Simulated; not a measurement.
# Timings for C3HBF: r²SCAN, MP2 and more

C3HBF (SMILES [CH]=C=C=BF) has 6 atoms, and is taken here as neutral and with spin multiplicity 2. A run at the MP2/def2-TZVPP level (169 basis functions) needed 11 s, on 1 thread of an Arm Neoverse V1. Every run below took under a minute.

Neighbour distances: B–F 1.29 Å, C–C 1.24 to 1.33 Å, B–C 1.35 Å, C–H 1.07 Å. Single points, computed with an electronic-structure code. Settings: unrestricted. Hardware for each run: 1 thread of an Arm Neoverse V1.
- PBE0 (def2-TZVPD, 197 functions; also forces): 12 s; energy −239.31419 hartree, dipole 0.19 D
- MP2 (def2-TZVPP, 169 functions; 5 frozen orbitals): 11 s; energy −239.03459 hartree, correlation energy −0.73135 hartree
- CCSD(T) (def2-SVP, 75 functions; 5 frozen orbitals): 8.4 s; energy −238.66840 hartree, correlation energy −0.64693 hartree

No ratio to PBE0/def2-TZVPD is drawn for MP2/def2-TZVPP or CCSD(T)/def2-SVP, since the runs differ in settings. ⟨S²⟩ of the unrestricted determinant reaches 1.04, against 0.75 for a pure spin state.

Another geometry was used too. Neighbour distances: B–F 1.29 Å, C–C 1.23 to 1.32 Å, B–C 1.36 Å, C–H 1.05 Å. Single point, run with an electronic-structure code. Settings: def2-SVP (75 functions); unrestricted; no search from other starts. r²SCAN-D4 took 37 s on 1 thread of an Arm Neoverse V1. Result: energy −239.18615 hartree.

The MP2/def2-TZVPP run was launched with `dft run input.yaml --threads 1 --pin off --max-ram 2610MiB --events-out events.jsonl --progress --plain --runs-dir runs`.

Each time is the wall time of a single run on a host shared with other jobs, which makes it rough. The program was a development build of December 2026, and later builds may differ in speed. Unless noted, its times include a search for a lower state from other starts. The results hold for the settings shown, and need not be converged.
